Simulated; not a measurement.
# NiSi4: results and run times by method

NiSi4 has 5 atoms, and is taken here with a charge of +1 and with spin multiplicity 2. A run at the CCSD(T)/def2-SVP level (103 basis functions) needed 51 s, on 4 threads of an Arm Neoverse V1, building on an earlier run. Every run below took under five minutes.

Neighbour distances: Ni–Si 2.22 to 2.25 Å, Si–Si 2.37 to 2.50 Å. Single points, computed with an electronic-structure code. Settings: unrestricted; no search from other starts; started from an earlier run. Each run used 4 threads of an Arm Neoverse V1.

| Method | Basis | Energy (hartree) | Correlation energy (hartree) | Wall time | Notes |
| --- | --- | --- | --- | --- | --- |
| BLYP-D4 | def2-TZVP (193 functions) | −2666.17305 | – | 8.0 s |  |
| PBE-D4 | def2-TZVP (193 functions) | −2665.25965 | – | 10 s | also forces |
| r²SCAN-D4 | def2-TZVP (193 functions) | −2665.91846 | – | 42 s |  |
| PBE0-D4 | def2-TZVP (193 functions) | −2665.29910 | – | 31 s |  |
| r²SCANh-D4 | def2-TZVP (193 functions) | −2665.87192 | – | 52 s |  |
| ωB97X-V | def2-TZVP (193 functions) | −2665.62430 | – | 73 s |  |
| MP2 | def2-TZVP (193 functions) | −2663.26068 | −1.07152 | 24 s | 25 frozen orbitals |
| CCSD(T) | def2-SVP (103 functions) | −2662.39324 | −0.81631 | 51 s | 25 frozen orbitals |

No ratio to PBE-D4/def2-TZVP is drawn for the higher levels, since the runs differ in settings. ⟨S²⟩ of the unrestricted determinant reaches 1.66, against 0.75 for a pure spin state. The T1 diagnostic reaches 0.095, so coupled cluster is less dependable here than usual.

The CCSD(T)/def2-SVP run was launched with `dft run in.yaml --threads 4 --pin off --events-out ev --progress --plain --max-ram 8704MiB`.

Times are wall-clock times, each measured once on a host shared with other jobs, which makes it rough. The times of the program are those of a development build of December 2026. The results hold for the settings shown, and need not be converged.
